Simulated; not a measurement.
# YNiS3 at 2 levels of theory: results, times and hardware

The system is a crystal of composition YNiS3. A run at the r²SCAN level (10 atoms, 6×6×6 k mesh) needed 42 s, on 1 thread of an Intel Xeon Platinum 8488C (Sapphire Rapids). Every run below took under five minutes.

Cell: 10 atoms, space group P4/mbm, edges of 5.990, 5.990 and 4.994 Å, angles of 90°, 17.92 Å³ per atom. Single points with forces and stress, run with an electronic-structure code. Settings: a 6×6×6 k mesh; no spin polarisation. Each run used 1 thread of an Intel Xeon Platinum 8488C (Sapphire Rapids).

| Method | Basis | Gap (eV) | Pressure (GPa) | Largest force (eV/Å) | Wall time | Notes |
| --- | --- | --- | --- | --- | --- | --- |
| PBE | PAW, 420 eV | none | 0.0 | 0.000 | 2.4 min | also bands on a path, DOS, Bader charges, populations and fields on a grid |
| r²SCAN | PAW, 500 eV | none | −0.7 | 0.214 | 42 s |  |

No cost ratio is given, since the runs differ in settings.

The r²SCAN run was launched with `dft run input.yaml --threads 1 --pin off --max-ram 2560MiB --backend cpu --events-out ev --progress --plain --runs-dir out`.

Times are wall-clock times, each measured once on a shared host, where other jobs can slow it. The program was a development build of December 2026, and later builds may differ in speed. The results hold for the settings shown, and need not be converged.
